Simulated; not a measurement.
# Mo4N4 at 5 levels of theory: results, times and hardware

Mo4N4 has 8 atoms, and is taken here as neutral and with spin multiplicity 1. A run at the MP2/def2-TZVP level (284 basis functions) took 69 s, on 4 threads of an Arm Neoverse V1, building on an earlier run. Every run below took under five minutes.

Neighbour distances: Mo–Mo 2.24 to 2.95 Å, Mo–N 1.82 to 2.46 Å, N–N 1.17 Å. Single points, computed with an electronic-structure code. Settings: def2-TZVP (284 functions); no search from other starts; core potential; started from an earlier run. Hardware for each run: 4 threads of an Arm Neoverse V1.
- LDA: 4.2 s; energy −489.87370 hartree, HOMO–LUMO gap 0.49 eV
- revPBE-D4: 7.5 s; energy −492.24841 hartree, HOMO–LUMO gap 0.54 eV
- r²SCAN-D4: 16 s; energy −492.01583 hartree, HOMO–LUMO gap 0.67 eV
- PBE0-D4: 17 s; energy −491.64238 hartree, HOMO–LUMO gap 2.03 eV
- MP2 (4 frozen orbitals): 69 s; energy −490.67844 hartree, correlation energy −3.01485 hartree

No ratio to LDA is drawn for r²SCAN-D4, PBE0-D4 or MP2, because of a start from an earlier run.

The MP2 run was launched with `dft run in.yaml --threads 4 --pin off --events-out ev --progress --plain --max-ram 4787MiB`.

Times are wall-clock times, each measured once on a host shared with other jobs, which makes it rough. The times of the program are those of a development build of December 2026. The results hold for the settings shown, and need not be converged.
